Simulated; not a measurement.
# The cost of calculations on Si2H3O2Cl

Si2H3O2Cl (SMILES [OH+]=[Si]O[SiH2]Cl) has 8 atoms, and is taken here with a charge of +1 and with spin multiplicity 2. A run at the CCSD(T)/def2-SVP level (97 basis functions) took 14 s, on 2 threads of an Intel Xeon Platinum 8375C (Ice Lake). Every run below took under a minute.

Neighbour distances: Si–Cl 2.03 Å, Si–O 1.58 to 1.75 Å, Si–H 1.47 Å, O–H 0.98 Å. Single points, computed with an electronic-structure code. Settings: unrestricted. Each run used 2 threads of an Intel Xeon Platinum 8375C (Ice Lake).
- MP2 (def2-TZVPP, 230 functions; 17 frozen orbitals): 9.6 s; energy −1189.67669 hartree, correlation energy −0.84589 hartree
- CCSD(T) (def2-SVP, 97 functions; 17 frozen orbitals): 14 s; energy −1188.96165 hartree, correlation energy −0.70432 hartree

No ratio is drawn from the two times, since the runs differ in settings.

Another geometry was used too. Neighbour distances: Si–Cl 1.97 Å, Si–O 1.55 to 1.77 Å, Si–H 1.45 Å, O–H 0.97 Å. Single point, run with an electronic-structure code. Settings: def2-SVP (97 functions); unrestricted; no search from other starts. r²SCAN-D4 took 1.9 s on 2 threads of an Intel Xeon Platinum 8375C (Ice Lake). Result: energy −1190.65938 hartree.

The CCSD(T)/def2-SVP run was launched with `dft run input.yaml --threads 2 --pin off --max-ram 4350MiB --events-out events.jsonl --progress --plain --runs-dir runs`.

Each time is the wall time of a single run on a host shared with other jobs, which makes it rough. The times of the program are those of a development build of December 2026. Unless noted, its times include a search for a lower state from other starts. The results hold for the settings shown, and need not be converged.
